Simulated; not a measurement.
# Timings for CH3BCuF: HF and r²SCAN

CH3BCuF has 7 atoms, and is taken here as neutral and with spin multiplicity 1. A run at the r²SCAN-D4/def2-SVP level (88 basis functions) needed 1.3 s, on 2 threads of an Intel Xeon Platinum 8488C (Sapphire Rapids). Every run below took under ten seconds.

Neighbour distances include: Cu–F 1.81 Å, Cu–C 1.95 Å, Cu–B 2.35 Å, B–F 1.53 Å. Single points, computed with an electronic-structure code. Each one ran with 2 threads of an Intel Xeon Platinum 8488C (Sapphire Rapids).

| Method | Basis | Energy (hartree) | HOMO–LUMO gap (eV) | Wall time | Notes |
| --- | --- | --- | --- | --- | --- |
| r²SCAN-D4 | def2-SVP (88 functions) | −1804.59855 | 1.44 | 1.3 s | no search from other starts |
| HF | STO-3G (36 functions) | −1781.80878 | – | 1.6 s |  |

No cost ratio is given, since the runs differ in settings.

The r²SCAN-D4/def2-SVP run was launched with `dft run input.yaml --threads 2 --pin off --max-ram 4350MiB --events-out events.jsonl --progress --plain --runs-dir runs`.

Times are wall-clock times, each measured once on a host shared with other jobs, which makes it rough. The program was a development build of December 2026, and later builds may differ in speed. Unless noted, its times include a search for a lower state from other starts. The results hold for the settings shown, and need not be converged.
